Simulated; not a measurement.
How long does HSE06 take for Mo32SeS63?

The system is a supercell of composition Mo32SeS63 with a charge of +1 per cell. A run at the HSE06 level (96 atoms, 1×1×1 shifted k mesh) finished in 1.7 min, on one NVIDIA H100 GPU and 4 threads of an AMD EPYC 7R13 (Zen 3), building on an earlier run. Every run below took under five minutes.

Cell: 96 atoms, edges of 12.489, 12.489 and 12.083 Å, angles of 90°, 90° and 120°, 17.00 Å³ per atom. Single points with forces, computed with an electronic-structure code. Settings: spin-polarised; total moment held. Each one ran with one NVIDIA H100 GPU and 4 threads of an AMD EPYC 7R13 (Zen 3).

Method  Basis                         k mesh         Gap (eV)  Largest force (eV/Å)  Net moment (μB)  Wall time  Notes
PBE     PAW (an earlier set), 420 eV  2×2×2 shifted  none      0.041                 1.00             38 s       started from an earlier run; also populations, field gradients and analysis of states
r²SCAN  PAW (an earlier set), 500 eV  1×1×1 shifted  0.05      0.326                 1.00             6.3 s
HSE06   PAW (an earlier set), 420 eV  1×1×1 shifted  –         0.656                 –                1.7 min    started from an earlier run; also populations, field gradients and analysis of states

No ratio to PBE is drawn for r²SCAN or HSE06, since the runs differ in settings. At one k point in this cell, the results of HSE06 may be off.

Each time is the wall time of a single run on a shared host, where other jobs can slow it. Other jobs may have used the GPU too. The program was a development build of December 2026, and later builds may differ in speed. With spin, its times can include a search for a lower state. Gaps lie between the cell's highest filled and lowest empty level on the k mesh. The results hold for the settings shown, and need not be converged.
